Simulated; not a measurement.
# What PBE and CCSD(T) cost for SbH4O

SbH4O (SMILES [OH2+][SbH2]) has 6 atoms, and is taken here with a charge of +1 and with spin multiplicity 1. A run at the CCSD(T)/def2-TZVPP level (137 basis functions) needed 1.7 min, on 2 threads of an Arm Neoverse V1. Every run below took under five minutes.

Neighbour distances: Sb–O 2.29 Å, Sb–H 1.67 to 1.69 Å, O–H 0.98 Å. The geometry need not be a minimum. Single points with forces, computed with an electronic-structure code. Settings: def2-TZVPP (137 functions); core potential. Each one ran with 2 threads of an Arm Neoverse V1.

| Method | Energy (hartree) | Correlation energy (hartree) | HOMO–LUMO gap (eV) | Wall time | Notes |
| --- | --- | --- | --- | --- | --- |
| PBE-D4 | −317.53997 | – | – | 1.4 s |  |
| r²SCAN-D4 | −317.68026 | – | – | 2.7 s |  |
| PBE0-D4 | −317.55090 | – | 5.24 | 1.9 s |  |
| ωB97M-V | −317.55403 | – | – | 6.5 s |  |
| CCSD(T) | −316.84197 | −0.62080 | – | 1.7 min | 5 frozen orbitals |

On like hardware and at like settings, r²SCAN-D4 took about 1.9 times as long as PBE-D4, ωB97M-V about 4.5 times and CCSD(T) about 71 times.

The CCSD(T) run was launched with `dft run in.yaml --threads 2 --pin off --events-out ev --progress --plain --max-ram 3481MiB`.

Each time is the wall time of a single run on a shared host, where other jobs can slow it. The times of the program are those of a development build of December 2026. Unless noted, its times include a search for a lower state from other starts. The results hold for the settings shown, and need not be converged.
